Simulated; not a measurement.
GeH3Se at 6 levels of theory: results, times and hardware

GeH3Se has 5 atoms, and is taken here with a charge of −1 and with spin multiplicity 1. A run at the CCSD(T)/def2-TZVPPD level (162 basis functions) took 33 s, on 2 threads of an AMD EPYC 9R14 (Zen 4). Every run below took under a minute.

Neighbour distances: Ge–Se 2.24 Å, Se–H 1.61 Å. Single points, computed with an electronic-structure code. Settings: def2-TZVPPD (162 functions). Hardware for each run: 2 threads of an AMD EPYC 9R14 (Zen 4).

Method     Energy (hartree)  Correlation energy (hartree)  HOMO–LUMO gap (eV)  Wall time  Notes
PBE-D4     −4479.56120       –                             –                   3.4 s
r²SCAN-D4  −4480.20394       –                             –                   7.5 s
B3LYP-D4   −4480.31697       –                             –                   2.2 s
PBE0-D4    −4479.67438       –                             2.05                2.1 s
ωB97M-V    −4479.93813       –                             –                   7.0 s
CCSD(T)    −4477.37921       −0.63779                      –                   33 s       18 frozen orbitals

With matching settings and hardware, r²SCAN-D4 took about 2.2 times as long as PBE-D4, ωB97M-V about 2.1 times and CCSD(T) about 9.7 times. The highest filled level lies above zero in at least one run, where the extra charge is then held only by the finite basis.

The CCSD(T) run was launched with:
    dft run in.yaml --threads 2 --pin off --events-out ev --progress --plain --max-ram 4352MiB

Times are wall-clock times, each measured once on a host shared with other jobs, which makes it rough. The program was a development build of December 2026, and later builds may differ in speed. Unless noted, its times include a search for a lower state from other starts. Results belong to these settings; their convergence is not shown here.
